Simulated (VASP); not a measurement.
# What PBEsol and r²SCAN cost for Sr3La

The system is a crystal of composition Sr3La. A relaxation of cell and atoms at the r²SCAN-D4 level (4 atoms, 5×5×5 k mesh) finished in 33 min in VASP, with 1 MPI rank on an Intel Xeon.

Starting cell: 4 atoms, space group Fm-3m, edges of 6.486 Å, angles of 60°, 48.23 Å³ per atom. Relaxations of cell and atoms, computed with VASP 6.6.1. Settings: a 5×5×5 k mesh; no spin polarisation. Each one ran with 1 MPI rank on an Intel Xeon.

| Method | Basis | Relaxed volume (Å³/atom) | Gap (eV) | Wall time |
| --- | --- | --- | --- | --- |
| PBEsol | PAW (La, Sr_sv), 500 eV | 46.18 | none | 3.1 min |
| r²SCAN-D4 | PAW (La, Sr_sv), 550 eV | 50.26 | none | 33 min |

No cost ratio is given, since the runs differ in settings. The time of r²SCAN-D4 includes a first relaxation with PBE, which took 2.1 min.

Each step of the r²SCAN-D4 run was launched with `mpirun -np 1 vasp_std > vasp.out`.

Each time is the wall time of a single run on a shared host, where other jobs can slow it. Results belong to these settings; their convergence is not shown here.
